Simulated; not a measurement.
# The cost of calculations on Ta4GaSe8

The system is a crystal of composition Ta4GaSe8. A run at the HSE06 level (13 atoms, 4×4×4 k mesh) finished in 13 min, on 8 threads of an Intel Xeon at 2.5 GHz (Skylake/Cascade Lake).

Starting cell: 13 atoms, space group F-43m, edges of 7.324 Å, angles of 60°, 21.37 Å³ per atom. Relaxations of cell and atoms, computed with an electronic-structure code. Settings: a 6×6×6 k mesh; no spin polarisation. Each one ran with 4 threads of an Arm Neoverse V2.
- LDA (plane waves to 420 eV with PAW (an earlier set)): 1.7 min; relaxed volume 20.73 Å³/atom, no gap
- PBE (plane waves to 420 eV with PAW (an earlier set)): 1.8 min; relaxed volume 22.30 Å³/atom, no gap
- r²SCAN (plane waves to 500 eV with PAW (an earlier set)): 3.2 min; relaxed volume 21.92 Å³/atom, no gap

No ratio to PBE is drawn for r²SCAN, since the runs differ in settings.

Another cell: 13 atoms, space group F-43m, edges of 7.309 Å, angles of 60°, 21.24 Å³ per atom. Single points with forces, stress and bands on a path, run with an electronic-structure code. Settings: plane waves to 420 eV with PAW; no spin polarisation.
- PBEsol (6×6×6 mesh; also DOS and fields on a grid): 92 s on 2 threads of an Intel Xeon at 2.7 GHz; no gap, pressure 0.0 GPa, largest force 0.000 eV/Å
- HSE06 (4×4×4 mesh): 13 min on 8 threads of an Intel Xeon at 2.5 GHz (Skylake/Cascade Lake); no gap, pressure 1.5 GPa, largest force 0.202 eV/Å

No ratio is drawn from the two times, since the runs differ in hardware and settings.

The HSE06 run was launched with `dft run input.yaml --threads 8 --pin off --max-ram 20480MiB --backend cpu --events-out ev --progress --plain --runs-dir out`.

Each time is the wall time of a single run on a host shared with other jobs, which makes it rough. The program was a development build of December 2026, and later builds may differ in speed. The results hold for the settings shown, and need not be converged.
